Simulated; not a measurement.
# Zn32Se31 at 2 levels of theory: results, times and hardware

The system is a supercell of composition Zn32Se31 with a charge of +2 per cell. A run at the HSE06 level (63 atoms, 1×1×1 shifted k mesh) took 40 s, on one NVIDIA GB200 GPU and 8 threads of an Arm Neoverse V2. Every run below took under a minute.

Cell: 63 atoms, edges of 11.267 Å, angles of 90°, 22.70 Å³ per atom. Single point with forces, populations and analysis of states, computed with an electronic-structure code. Settings: plane waves to 420 eV with PAW; a 1×1×1 shifted k mesh; no spin polarisation; symmetry off. HSE06 took 40 s on one NVIDIA GB200 GPU and 8 threads of an Arm Neoverse V2. Result: gap 3.47 eV, largest force 0.069 eV/Å.

Starting cell: 63 atoms, edges of 11.267 Å, angles of 90°, 22.70 Å³ per atom. Its atoms' positions may differ from those above. Relaxation of the atoms, run with an electronic-structure code. Further output: populations. Settings: plane waves to 420 eV with PAW; a 1×1×1 shifted k mesh; no spin polarisation; symmetry off. PBEsol took 4.9 s on one NVIDIA GB200 GPU and 8 threads of an Arm Neoverse V2. Result: gap 2.35 eV.

The HSE06 run was launched with `dft run in.yaml --threads 8 --pin off --max-ram 118750MiB --runs-dir r --events-out ev --progress --plain --backend cuda --devices 0, --max-vram 170GiB`.

Each time is the wall time of a single run on a host shared with other jobs, which makes it rough. Other jobs may have used the GPU too. The program was a development build of December 2026, and later builds may differ in speed. Gaps lie between the cell's highest filled and lowest empty level on the k mesh. The results hold for the settings shown, and need not be converged.
